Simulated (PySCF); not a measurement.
# The cost of calculations on C9H9DyO6

C9H9DyO6 has 25 atoms, and is taken here as neutral and with spin multiplicity 1. A run at the CAM-B3LYP level (288 basis functions) took 43 s in PySCF, on 8 threads of an Arm Neoverse V2, building on an earlier run.

Neighbour distances include: Dy–O 2.30 Å, Dy–C 3.32 Å, C–O 1.28 Å, C–C 1.41 Å. Single points with forces, computed with PySCF 2.14.0. Settings: Dy lcecp-1-SVP with ECP55, O def2-SVP, C def2-SVP, H def2-SVP (288 functions); density fitting; 9 f electrons in the core, outside the multiplicity; started from an earlier run. Each one ran with 8 threads of an Arm Neoverse V2.

| Method | Energy (hartree) | HOMO–LUMO gap (eV) | Wall time |
| --- | --- | --- | --- |
| PBE | −835.59617 | 3.10 | 25 s |
| r²SCAN | −836.07589 | 3.46 | 39 s |
| HF | −831.54364 | 11.35 | 20 s |
| CAM-B3LYP | −836.10808 | 7.40 | 43 s |

No ratio to PBE is drawn for r²SCAN or CAM-B3LYP, because of a start from an earlier run.

The CAM-B3LYP run was launched with `OMP_NUM_THREADS=8 python run.py`.

Each time is the wall time of a single run on a shared host, where other jobs can slow it. Results belong to these settings; their convergence is not shown here.
